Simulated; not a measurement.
# BSi2H4F: results and run times by method

BSi2H4F (SMILES FB1[SiH2][SiH2]1) has 8 atoms, and is taken here as neutral and with spin multiplicity 3, which need not be its ground state. A run at the PBE0-DH/aug-cc-pVDZ level (136 basis functions) needed 45 s, on 2 threads of an Arm Neoverse V1. Every run below took under a minute.

Neighbour distances: Si–Si 2.45 Å, B–Si 1.97 Å, B–F 1.32 Å, Si–H 1.49 Å. Single point, computed with an electronic-structure code. Settings: def2-SVP (84 functions); unrestricted; no search from other starts. r²SCAN-D4 took 4.2 s on 2 threads of an Arm Neoverse V2. Result: energy −705.57009 hartree.

Another geometry was used too. Neighbour distances: Si–Si 2.43 Å, B–Si 1.97 Å, B–F 1.32 Å, Si–H 1.48 to 1.49 Å. Single point with forces, run with an electronic-structure code. Settings: aug-cc-pVDZ (136 functions); unrestricted. PBE0-DH (12 frozen orbitals) took 45 s on 2 threads of an Arm Neoverse V1. Result: energy −705.53408 hartree.

The PBE0-DH/aug-cc-pVDZ run was launched with `dft run in.yaml --threads 2 --pin off --events-out ev --progress --plain --max-ram 4352MiB`.

Times are wall-clock times, each measured once on a shared host, where other jobs can slow it. The program was a development build of December 2026, and later builds may differ in speed. Unless noted, its times include a search for a lower state from other starts. The results hold for the settings shown, and need not be converged.
